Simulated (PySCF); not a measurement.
Timings for C7H6BF2: WP04 and PBE0

C7H6BF2 (SMILES [CH2+]c1cccc(B(F)F)c1) has 16 atoms, and is taken here with a charge of +1 and with spin multiplicity 1. A TDDFT calculation at the PBE0/def2-SVPD level (254 basis functions) finished in 62 s in PySCF, on 1 thread of an Arm Neoverse V1. Every run below took under five minutes.

Neighbour distances: B–F 1.30 Å, C–C 1.36 to 1.44 Å, B–C 1.59 Å, C–H 1.08 Å. TDDFT calculations with polarisability, run with PySCF 2.14.0 (with in-house routines). Settings: density fitting. Each one ran with 1 thread of an Arm Neoverse V1.

Method  Basis                      Lowest singlet excitation (eV)  HOMO–LUMO gap (eV)  Wall time  Notes
PBE0    def2-SVPD (254 functions)  3.16                            4.07                62 s       6 singlets and 2 triplets
WP04    6-31++G** (216 functions)  3.07                            3.27                39 s       6 singlets; continuum solvent, acetone

No cost ratio is given, since the runs differ in settings.

Each time is the wall time of a single run on a shared host, where other jobs can slow it. Results belong to these settings; their convergence is not shown here.
